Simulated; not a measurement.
# What PBE and CCSDT(Q) cost for As2H2

As2H2 has 4 atoms, and is taken here as neutral and with spin multiplicity 3, which need not be its ground state. A run at the CCSDT(Q)/cc-pVDZ level (64 basis functions) finished in 18 s, on 1 thread of an Intel Xeon Platinum 8488C (Sapphire Rapids). Every run below took under a minute.

Neighbour distances: As–As 2.41 Å, As–H 1.53 Å. Single points, computed with an electronic-structure code. Settings: cc-pVDZ (64 functions); unrestricted. Hardware for each run: 1 thread of an Intel Xeon Platinum 8488C (Sapphire Rapids).

| Method | Energy (hartree) | Correlation energy (hartree) | Dipole (D) | Wall time | Notes |
| --- | --- | --- | --- | --- | --- |
| PBE | −4472.17430 | – | – | 1.8 s |  |
| revPBE | −4472.49759 | – | – | 2.0 s |  |
| r²SCAN | −4472.83050 | – | 0.56 | 4.5 s | also forces |
| HF | −4469.48806 | – | – | 1.5 s |  |
| B3LYP | −4472.93553 | – | – | 2.7 s |  |
| PBE0 | −4472.30675 | – | 0.54 | 4.1 s | also forces |
| ωB97M-V | −4472.59241 | – | 0.48 | 12 s | also forces |
| B2PLYP | −4472.00263 | – | – | 3.0 s | 28 frozen orbitals |
| RPA@PBE | −4469.80475 | −0.35175 | – | 2.0 s | 28 frozen orbitals |
| CCSD(T) | −4469.70981 | −0.22176 | – | 9.0 s | 28 frozen orbitals; also forces |
| CCSDT(Q) | −4469.71138 | −0.22332 | – | 18 s | 28 frozen orbitals |

No ratio to PBE is drawn for the higher levels, because of different settings or searches for a lower state. CCSDT(Q) lies 1.57 millihartree below CCSD(T).

Another geometry was used too. Neighbour distances: As–As 2.42 Å, As–H 1.53 to 1.57 Å. The geometry need not be a minimum. Single points, run with an electronic-structure code. Settings: cc-pVDZ (64 functions). Each one ran with 1 thread of an Intel Xeon Platinum 8488C (Sapphire Rapids).

| Method | Energy (hartree) | Correlation energy (hartree) | Wall time | Notes |
| --- | --- | --- | --- | --- |
| PBE | −4472.17433 | – | 1.9 s | unrestricted |
| MP2 | −4469.70199 | −0.22203 | 4.1 s | 18 frozen orbitals; restricted open-shell |

No ratio is drawn from the two times, since the runs differ in settings.

The CCSDT(Q) run was launched with `dft run in.yaml --threads 1 --pin off --events-out ev --progress --plain --max-ram 2393MiB`.

Each time is the wall time of a single run on a shared host, where other jobs can slow it. The program was a development build of December 2026, and later builds may differ in speed. Unless noted, its times include a search for a lower state from other starts. Results belong to these settings; their convergence is not shown here.
